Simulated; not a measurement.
# CaPbI4: results and run times by method

The system is a crystal of composition CaPbI4. A relaxation of cell and atoms at the r²SCAN+rVV10 level (6 atoms, 4×4×4 k mesh) took 29 s, on 2 threads of an AMD EPYC 9R45 (Zen 5). Every run below took under five minutes.

Starting cell: 6 atoms, space group P4/mmm, edges of 5.459, 5.459 and 7.729 Å, angles of 90°, 38.39 Å³ per atom. Relaxation of cell and atoms, run with an electronic-structure code. Settings: plane waves to 500 eV with PAW; a 4×4×4 k mesh; no spin polarisation. r²SCAN+rVV10 took 29 s on 2 threads of an AMD EPYC 9R45 (Zen 5). Result: relaxed volume 39.44 Å³/atom, gap 1.86 eV.

Starting cell: 6 atoms, space group P1, edges of 5.410, 5.520 and 7.732 Å, angles of 89.3°, 92.7° and 90.6°, 38.43 Å³ per atom. Relaxation of cell and atoms, run with an electronic-structure code. Further output: fields on a grid. Settings: plane waves to 420 eV with PAW; a 4×4×2 k mesh; no spin polarisation. PBEsol took 82 s on 2 threads of an AMD EPYC 9R45 (Zen 5). Result: relaxed volume 38.25 Å³/atom, gap 2.35 eV.

The r²SCAN+rVV10 run was launched with `dft run input.yaml --threads 2 --pin off --max-ram 2211MiB --backend cpu --events-out ev --progress --plain --runs-dir out`.

Times are wall-clock times, each measured once on a shared host, where other jobs can slow it. The times of the program are those of a development build of December 2026. Gaps are read on the k mesh, which can miss the band edges. Results belong to these settings; their convergence is not shown here.
